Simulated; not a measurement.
# What B2PLYP and r²SCAN cost for C2H4SiTe

C2H4SiTe (SMILES C=C1[SiH2][Te]1) has 8 atoms, and is taken here as neutral and with spin multiplicity 3, which need not be its ground state. A run at the r²SCAN/def2-TZVPD level (212 basis functions) needed 98 s, on 2 threads of an AMD EPYC 9B14. Every run below took under five minutes.

Neighbour distances include: Si–Te 2.45 Å, C–Te 2.16 Å, Si–C 1.81 Å, C–C 1.32 Å. Single points, computed with an electronic-structure code. Settings: unrestricted. Hardware for each run: 2 threads of an AMD EPYC 9B14.

| Method | Basis | Energy (hartree) | Wall time | Notes |
| --- | --- | --- | --- | --- |
| r²SCAN | def2-TZVPD (212 functions) | −636.05192 | 98 s | core potential |
| B2PLYP | STO-3G (50 functions) | −6912.07255 | 2.5 s | 25 frozen orbitals |

No ratio is drawn from the two times, since the runs differ in settings.

The r²SCAN/def2-TZVPD run was launched with `dft run in.yaml --threads 2 --pin off --events-out ev --progress --plain --max-ram 4352MiB`.

Times are wall-clock times, each measured once on a shared host, where other jobs can slow it. The times of the program are those of a development build of December 2026. Unless noted, its times include a search for a lower state from other starts. Results belong to these settings; their convergence is not shown here.
